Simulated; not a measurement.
# What HF and r²SCAN cost for CHBSi2

CHBSi2 (SMILES B=C=[Si]=[Si]) has 5 atoms, and is taken here as neutral and with spin multiplicity 1. A run at the r²SCAN-D4/def2-SVP level (69 basis functions) finished in 17 s, on 1 thread of an Intel Xeon at 2.5 GHz (Skylake/Cascade Lake). Every run below took under a minute.

Neighbour distances: Si–Si 2.18 Å, Si–C 1.76 Å, B–C 1.36 Å, B–H 1.15 Å. Single points, run with an electronic-structure code. Each one ran with 1 thread of an Intel Xeon at 2.5 GHz (Skylake/Cascade Lake).
- r²SCAN-D4 (def2-SVP, 69 functions; no search from other starts): 17 s; energy −642.01310 hartree
- HF (STO-3G, 29 functions): 27 s; energy −633.23745 hartree

No ratio is drawn from the two times, since the runs differ in settings. A busy host probably lengthened the run of HF/STO-3G.

The r²SCAN-D4/def2-SVP run was launched with `dft run input.yaml --threads 1 --pin off --max-ram 2610MiB --events-out events.jsonl --progress --plain --runs-dir runs`.

Each time is the wall time of a single run on a host shared with other jobs, which makes it rough. The program was a development build of December 2026, and later builds may differ in speed. Unless noted, its times include a search for a lower state from other starts. Results belong to these settings; their convergence is not shown here.
